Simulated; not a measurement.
# How long does CCSD(T) take for C4H10AlB?

C4H10AlB has 16 atoms, and is taken here as neutral and with spin multiplicity 1. A run at the CCSD(T)/def2-SVP level (138 basis functions) took 9.9 s, on 2 threads of an Intel Xeon 6975P-C (Granite Rapids). Every run below took under a minute.

Neighbour distances include: Al–C 2.00 to 2.29 Å, C–C 1.39 to 1.43 Å, B–C 1.51 Å, Al–H 1.58 Å. Single points, run with an electronic-structure code. Each run used 2 threads of an Intel Xeon 6975P-C (Granite Rapids).
- MP2 (def2-TZVPP, 337 functions; 10 frozen orbitals): 9.0 s; energy −424.80252 hartree, correlation energy −0.87394 hartree
- CCSD(T) (def2-SVP, 138 functions; 10 frozen orbitals): 9.9 s; energy −424.46085 hartree, correlation energy −0.81643 hartree

No cost ratio is given, since the runs differ in settings.

The CCSD(T)/def2-SVP run was launched with `dft run input.yaml --threads 2 --pin off --max-ram 5220MiB --events-out events.jsonl --progress --plain --runs-dir runs`.

Each time is the wall time of a single run on a host shared with other jobs, which makes it rough. The times of the program are those of a development build of December 2026. Unless noted, its times include a search for a lower state from other starts. Results belong to these settings; their convergence is not shown here.
